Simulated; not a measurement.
# Hf8CHO15: results and run times by method

The system is a supercell of composition Hf8CHO15 with a charge of −1 per cell. A run at the HSE06 level (25 atoms, 1×1×1 shifted k mesh) needed 21 s, on one NVIDIA H100 GPU and 2 threads of an AMD EPYC 7R13 (Zen 3), building on an earlier run. Every run below took under a minute.

Cell: 25 atoms, edges of 7.192, 7.352 and 7.330 Å, angles of 58.7°, 60.8° and 60.5°, 10.95 Å³ per atom. Single points with forces, computed with an electronic-structure code. Settings: a 1×1×1 shifted k mesh; no spin polarisation. Each one ran with one NVIDIA H100 GPU and 2 threads of an AMD EPYC 7R13 (Zen 3).

| Method | Basis | Gap (eV) | Largest force (eV/Å) | Wall time | Notes |
| --- | --- | --- | --- | --- | --- |
| PBE | PAW (an earlier set), 550 eV | 3.20 | 0.035 | 5.4 s |  |
| r²SCAN | PAW (an earlier set), 500 eV | 3.59 | 0.260 | 5.0 s |  |
| HSE06 | PAW (an earlier set), 420 eV | 4.53 | 0.211 | 21 s | started from an earlier run; also populations and analysis of states |

No ratio to PBE is drawn for r²SCAN or HSE06, since the runs differ in settings.

Times are wall-clock times, each measured once on a shared host, where other jobs can slow it. Other jobs may have used the GPU too. The times of the program are those of a development build of December 2026. Gaps lie between the cell's highest filled and lowest empty level on the k mesh. The 1×1×1 mesh is coarse, and a denser one would cost more. Results belong to these settings; their convergence is not shown here.
